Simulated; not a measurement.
W31S64 at 3 levels of theory: results, times and hardware

The system is a supercell of composition W31S64 with a charge of −1 per cell. A run at the HSE06 level (95 atoms, 1×1×1 shifted k mesh) needed 93 s, on one NVIDIA H100 GPU and 4 threads of an AMD EPYC 7R13 (Zen 3), building on an earlier run. Every run below took under five minutes.

Cell: 95 atoms, edges of 12.508, 12.508 and 12.165 Å, angles of 90°, 90° and 120°, 17.35 Å³ per atom. Single points with forces, run with an electronic-structure code. Settings: spin-polarised; total moment held. Each one ran with one NVIDIA H100 GPU and 4 threads of an AMD EPYC 7R13 (Zen 3).

Method  Basis                         k mesh         Gap (eV)  Largest force (eV/Å)  Net moment (μB)  Wall time  Notes
PBE     PAW (an earlier set), 420 eV  2×2×2 shifted  none      0.101                 3.00             38 s       started from an earlier run; also populations, field gradients and analysis of states
r²SCAN  PAW (an earlier set), 500 eV  1×1×1 shifted  0.14      0.298                 3.00             8.0 s
HSE06   PAW (an earlier set), 420 eV  1×1×1 shifted  –         0.530                 –                93 s       started from an earlier run; also populations, field gradients and analysis of states

No ratio to PBE is drawn for r²SCAN or HSE06, since the runs differ in settings. At one k point in this cell, the results of HSE06 may be off.

Times are wall-clock times, each measured once on a shared host, where other jobs can slow it. Other jobs may have used the GPU too. The program was a development build of December 2026, and later builds may differ in speed. With spin, its times can include a search for a lower state. Gaps lie between the cell's highest filled and lowest empty level on the k mesh. Results belong to these settings; their convergence is not shown here.
